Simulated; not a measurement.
# What PBE and CCSD(T) cost for C2H7GaS

C2H7GaS has 11 atoms, and is taken here as neutral and with spin multiplicity 1. A run at the CCSD(T)/def2-TZVPP level (250 basis functions) needed 63 s, on 8 threads of an Intel Xeon Platinum 8259CL (Cascade Lake). Every run below took under five minutes.

Neighbour distances: Ga–S 2.01 Å, C–C 1.52 Å, Ga–H 1.53 Å, C–H 1.09 Å. No bond of normal length joins GaHS and C2H6, which come within 2.88 Å. The geometry need not be a minimum. Single points, computed with an electronic-structure code. Hardware for each run: 8 threads of an Intel Xeon Platinum 8259CL (Cascade Lake).

| Method | Basis | Energy (hartree) | Correlation energy (hartree) | HOMO–LUMO gap (eV) | Wall time | Notes |
| --- | --- | --- | --- | --- | --- | --- |
| BLYP-D4 | def2-TZVPP (250 functions) | −2403.56657 | – | – | 2.0 s |  |
| PBE-D4 | def2-TZVPP (250 functions) | −2402.95711 | – | – | 1.7 s |  |
| B97M-V | def2-TZVPP (250 functions) | −2403.06798 | – | – | 6.5 s |  |
| r²SCAN-D4 | def2-TZVPP (250 functions) | −2403.44335 | – | – | 3.0 s |  |
| HF | STO-3G (44 functions) | −2372.96210 | – | – | 0.20 s |  |
| B3LYP-D4 | def2-TZVPP (250 functions) | −2403.62297 | – | – | 2.3 s |  |
| PBE0-D4 | def2-TZVPP (250 functions) | −2403.04232 | – | 5.68 | 2.7 s |  |
| ωB97M-V | def2-TZVPP (250 functions) | −2403.34542 | – | – | 6.0 s |  |
| PBE-QIDH | def2-TZVPP (250 functions) | −2402.60184 | – | – | 4.7 s | 16 frozen orbitals |
| MP2 | def2-QZVPP (483 functions) | −2401.75588 | −1.04996 | – | 16 s | 16 frozen orbitals |
| RPA@PBE | def2-TZVPP (250 functions) | −2401.86733 | −1.27874 | – | 4.6 s | 16 frozen orbitals |
| CCSD(T) | def2-TZVPP (250 functions) | −2401.49163 | −0.84096 | – | 63 s | 16 frozen orbitals |

At the same numerical settings on the same kind of machine, PBE-QIDH/def2-TZVPP took about 2.8 times as long as PBE-D4/def2-TZVPP, RPA@PBE/def2-TZVPP about 2.7 times and CCSD(T)/def2-TZVPP about 37 times. No ratio to PBE-D4/def2-TZVPP is drawn for MP2/def2-QZVPP, since the runs differ in settings.

The CCSD(T)/def2-TZVPP run was launched with `dft run in.yaml --threads 8 --pin off --events-out ev --progress --plain --max-ram 19148MiB`.

Each time is the wall time of a single run on a shared host, where other jobs can slow it. The times of the program are those of a development build of December 2026. Unless noted, its times include a search for a lower state from other starts. Results belong to these settings; their convergence is not shown here.
